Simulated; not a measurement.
# C2H6BKO: results and run times by method

C2H6BKO has 11 atoms, and is taken here as neutral and with spin multiplicity 1. A run at the r²SCAN-D4/def2-SVP level (110 basis functions) finished in 6.6 s, on 2 threads of an AMD EPYC (Zen 3). Every run below took under ten seconds.

Neighbour distances include: K–O 2.38 Å, K–C 2.59 Å, K–B 3.02 Å, C–O 1.44 Å. Single points, computed with an electronic-structure code. Each one ran with 2 threads of an AMD EPYC (Zen 3).

| Method | Basis | Energy (hartree) | Wall time | Notes |
| --- | --- | --- | --- | --- |
| r²SCAN-D4 | def2-SVP (110 functions) | −779.45996 | 6.6 s | no search from other starts |
| HF | STO-3G (39 functions) | −769.59934 | 0.92 s |  |

No ratio is drawn from the two times, since the runs differ in settings.

The r²SCAN-D4/def2-SVP run was launched with `dft run input.yaml --threads 2 --pin off --max-ram 4350MiB --events-out events.jsonl --progress --plain --runs-dir runs`.

Times are wall-clock times, each measured once on a host shared with other jobs, which makes it rough. The times of the program are those of a development build of December 2026. Unless noted, its times include a search for a lower state from other starts. The results hold for the settings shown, and need not be converged.
